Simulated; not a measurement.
How long does HSE06 take for La16CuO24?

The system is a supercell of composition La16CuO24 with a charge of +1 per cell. A run at the HSE06 level (41 atoms, 1×1×1 shifted k mesh) finished in 1.9 min, on 8 threads of an Arm Neoverse V2, building on an earlier run. Every run below took under five minutes.

Cell: 41 atoms, edges of 7.881, 7.881 and 12.376 Å, angles of 90°, 90° and 120°, 16.24 Å³ per atom. Single points with forces, run with an electronic-structure code. Settings: a 1×1×1 shifted k mesh; no spin polarisation.

Method  Basis                         Gap (eV)  Largest force (eV/Å)  Wall time  Hardware                                            Notes
PBE     PAW (an earlier set), 550 eV  2.78      0.024                 2.5 s      1 × NVIDIA H100 + 2 threads, AMD EPYC 7R13 (Zen 3)
r²SCAN  PAW (an earlier set), 500 eV  3.12      0.138                 2.6 s      1 × NVIDIA H100 + 2 threads, AMD EPYC 7R13 (Zen 3)
HSE06   PAW (an earlier set), 420 eV  4.56      0.186                 1.9 min    8 threads, Arm Neoverse V2                          started from an earlier run; also populations and analysis of states
HSE06   PAW (an earlier set), 420 eV  4.56      0.186                 24 s       1 × NVIDIA H100 + 2 threads, AMD EPYC 7R13 (Zen 3)  started from an earlier run; also populations and analysis of states

No ratio to PBE is drawn for r²SCAN, HSE06 (CPU) or HSE06 (GPU), since the runs differ in hardware or settings.

The HSE06 (CPU) run was launched with:
    dft run input.yaml --threads 8 --pin off --max-ram 18841MiB --backend cpu --events-out ev --progress --plain --runs-dir out

Times are wall-clock times, each measured once on a shared host, where other jobs can slow it. Other jobs may have used the GPU too. The times of the program are those of a development build of December 2026. Gaps lie between the cell's highest filled and lowest empty level on the k mesh. The 1×1×1 mesh is coarse, and a denser one would cost more. Results belong to these settings; their convergence is not shown here.
